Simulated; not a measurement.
# The cost of calculations on GaAlO3

The system is a crystal of composition GaAlO3. A run at the HSE06 level (10 atoms, 4×4×4 k mesh) took 42 s, on one NVIDIA H100 GPU and 2 threads of an AMD EPYC 7R13 (Zen 3).

Cell: 10 atoms, space group R3c, edges of 5.219 Å, angles of 55.7°, 9.04 Å³ per atom. Single points with forces, stress and bands on a path, computed with an electronic-structure code. Settings: no spin polarisation.
- PBE (plane waves to 420 eV with PAW; 6×6×6 mesh; also fields on a grid): 11 s on 2 threads of an AMD EPYC 7R13 (Zen 3); gap 4.07 eV, pressure 8.5 GPa, largest force 0.125 eV/Å
- r²SCAN (plane waves to 500 eV with PAW; 6×6×6 mesh; also fields on a grid): 15 s on 2 threads of an AMD EPYC 7R13 (Zen 3); gap 4.81 eV, pressure 0.0 GPa, largest force 0.000 eV/Å
- HSE06 (plane waves to 420 eV with PAW; 4×4×4 mesh): 42 s on one NVIDIA H100 GPU and 2 threads of an AMD EPYC 7R13 (Zen 3); gap 5.97 eV, pressure −0.7 GPa, largest force 0.019 eV/Å
- PBE0 (plane waves to 420 eV with PAW; 4×4×4 mesh): 41 s on one NVIDIA H100 GPU and 2 threads of an AMD EPYC 7R13 (Zen 3); gap 6.70 eV, pressure −0.7 GPa, largest force 0.018 eV/Å

No ratio to PBE is drawn for r²SCAN, HSE06 or PBE0, since the runs differ in hardware or settings.

Starting cell: 10 atoms, space group R3c, edges of 5.280 Å, angles of 55.7°, 9.37 Å³ per atom. Relaxations of cell and atoms, run with an electronic-structure code. Settings: a 6×6×6 k mesh; no spin polarisation.
- PBE (plane waves to 420 eV with PAW): 54 s on 1 thread of an Intel Xeon Platinum 8259CL (Cascade Lake); relaxed volume 9.37 Å³/atom, gap 3.66 eV
- r²SCAN (plane waves to 500 eV with PAW): 69 s on 2 threads of an AMD EPYC 7R13 (Zen 3); relaxed volume 9.04 Å³/atom, gap 4.81 eV

No cost ratio is given, since the runs differ in hardware and settings.

The r²SCAN (relaxation) run was launched with `dft run input.yaml --threads 2 --pin off --max-ram 29491MiB --backend cpu --events-out ev --progress --plain --runs-dir out`.

Each time is the wall time of a single run on a host shared with other jobs, which makes it rough. Other jobs may have used the GPU too. The times of the program are those of a development build of December 2026. Gaps are read on the k mesh, which can miss the band edges. Results belong to these settings; their convergence is not shown here.
